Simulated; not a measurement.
# How long does RPA@PBE take for K3Br3?

K3Br3 has 6 atoms, and is taken here with a charge of −1 and with spin multiplicity 2. A run at the RPA@PBE/def2-TZVPD level (279 basis functions) finished in 29 s, on 4 threads of an Arm Neoverse V2, building on an earlier run.

Neighbour distances: K–Br 3.13 to 3.14 Å, K–K 4.25 to 4.26 Å. Single points, run with an electronic-structure code. Settings: def2-TZVPD (279 functions); unrestricted; no search from other starts; started from an earlier run. Hardware for each run: 4 threads of an Arm Neoverse V2.

| Method | Energy (hartree) | Correlation energy (hartree) | Wall time | Notes |
| --- | --- | --- | --- | --- |
| PBE-D4 | −9520.79966 | – | 18 s | also forces |
| r²SCAN-D4 | −9522.46755 | – | 43 s |  |
| HF | −9515.09769 | – | 20 s |  |
| B3LYP-D4 | −9522.75691 | – | 28 s |  |
| PBE0-D4 | −9521.21681 | – | 31 s |  |
| MP2 | −9516.43734 | −1.33965 | 30 s | 42 frozen orbitals |
| RPA@PBE | −9517.05011 | −2.01308 | 29 s | 42 frozen orbitals |

No ratio to PBE-D4 is drawn for the higher levels, since the runs differ in settings. The highest filled level lies above zero in at least one run, where the extra charge is then held only by the finite basis.

The RPA@PBE run was launched with `dft run in.yaml --threads 4 --pin off --events-out ev --progress --plain --max-ram 4787MiB`.

Each time is the wall time of a single run on a host shared with other jobs, which makes it rough. The program was a development build of December 2026, and later builds may differ in speed. The results hold for the settings shown, and need not be converged.
